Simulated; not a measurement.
Timings for SnNH6F: PBE, CCSD(T) and more

SnNH6F has 9 atoms, and is taken here as neutral and with spin multiplicity 1. A run at the CCSD(T)/def2-TZVPP level (196 basis functions) took 68 s, on 4 threads of an Intel Xeon at 2.5 GHz. Every run below took under five minutes.

Neighbour distances: Sn–F 2.42 Å, Sn–N 2.15 Å, Sn–H 1.69 to 1.73 Å, N–H 1.01 to 1.19 Å. The geometry comes from a search for a transition state. Single points, run with an electronic-structure code. Settings: core potential. Each run used 4 threads of an Intel Xeon at 2.5 GHz.

Method     Basis                       Energy (hartree)  Correlation energy (hartree)  HOMO–LUMO gap (eV)  Wall time  Notes
LDA        def2-TZVPP (196 functions)  −371.09451        –                             –                   1.5 s
PBE-D4     def2-TZVPP (196 functions)  −372.39302        –                             –                   2.3 s
B97M-V     def2-TZVPP (196 functions)  −372.51884        –                             –                   7.5 s
r²SCAN-D4  def2-TZVPP (196 functions)  −372.56998        –                             –                   3.6 s
B3LYP-D4   def2-TZVPP (196 functions)  −372.65165        –                             –                   3.9 s
PBE0-D4    def2-TZVPP (196 functions)  −372.40624        –                             7.44                3.6 s
ωB97M-V    def2-TZVPP (196 functions)  −372.44653        –                             –                   6.5 s
B2PLYP     def2-TZVPP (196 functions)  −372.24734        –                             –                   5.6 s      6 frozen orbitals
MP2        def2-QZVPP (376 functions)  −371.88371        −1.10305                      –                   21 s       6 frozen orbitals
RPA@PBE    def2-TZVPP (196 functions)  −372.02026        −1.30240                      –                   6.0 s      6 frozen orbitals
CCSD(T)    def2-TZVPP (196 functions)  −371.66142        −0.89069                      –                   68 s       6 frozen orbitals

On like hardware and at like settings, B2PLYP/def2-TZVPP took about 2.4 times as long as PBE-D4/def2-TZVPP, RPA@PBE/def2-TZVPP about 2.6 times and CCSD(T)/def2-TZVPP about 29 times. No ratio to PBE-D4/def2-TZVPP is drawn for MP2/def2-QZVPP, since the runs differ in settings.

The CCSD(T)/def2-TZVPP run was launched with:
    dft run in.yaml --threads 4 --pin off --events-out ev --progress --plain --max-ram 9574MiB

Each time is the wall time of a single run on a host shared with other jobs, which makes it rough. The times of the program are those of a development build of December 2026. Unless noted, its times include a search for a lower state from other starts. The results hold for the settings shown, and need not be converged.
